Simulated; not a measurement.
# Ge3F8: results and run times by method

Ge3F8 has 11 atoms, and is taken here as neutral and with spin multiplicity 3, which need not be its ground state. A run at the MP2/def2-SVP level (208 basis functions) finished in 11 s, on 4 threads of an Intel Xeon Platinum 8488C (Sapphire Rapids), building on an earlier run. Every run below took under a minute.

Neighbour distances: Ge–F 1.76 to 2.05 Å. No bond of normal length joins Ge2F5 and GeF3, which come within 2.27 Å. Single points, run with an electronic-structure code. Settings: unrestricted; no search from other starts. Each run used 4 threads of an Intel Xeon Platinum 8488C (Sapphire Rapids).

| Method | Basis | Energy (hartree) | Correlation energy (hartree) | Wall time | Notes |
| --- | --- | --- | --- | --- | --- |
| PBE-D4 | def2-TZVP (392 functions) | −7028.71625 | – | 9.5 s | started from an earlier run |
| r²SCAN-D4 | def2-TZVP (392 functions) | −7030.04037 | – | 19 s | started from an earlier run |
| HF | 6-31G (153 functions) | −7020.70125 | – | 3.6 s |  |
| B3LYP-D4 | 6-31G (153 functions) | −7028.98382 | – | 6.5 s |  |
| PBE0-D4 | def2-TZVP (392 functions) | −7028.83221 | – | 25 s | started from an earlier run |
| r²SCANh-D4 | def2-TZVP (392 functions) | −7029.96256 | – | 34 s | started from an earlier run |
| B2PLYP | def2-TZVP (392 functions) | −7028.86312 | – | 43 s | 35 frozen orbitals; started from an earlier run |
| MP2 | def2-SVP (208 functions) | −7022.52543 | −2.13737 | 11 s | 35 frozen orbitals; started from an earlier run |

On like hardware and at like settings, B3LYP-D4/6-31G took about 1.8 times as long as HF/6-31G. No ratio to HF/6-31G is drawn for the other higher levels, since the runs differ in settings.

The MP2/def2-SVP run was launched with `dft run in.yaml --threads 4 --pin off --events-out ev --progress --plain --max-ram 6963MiB`.

Each time is the wall time of a single run on a shared host, where other jobs can slow it. The times of the program are those of a development build of December 2026. Results belong to these settings; their convergence is not shown here.
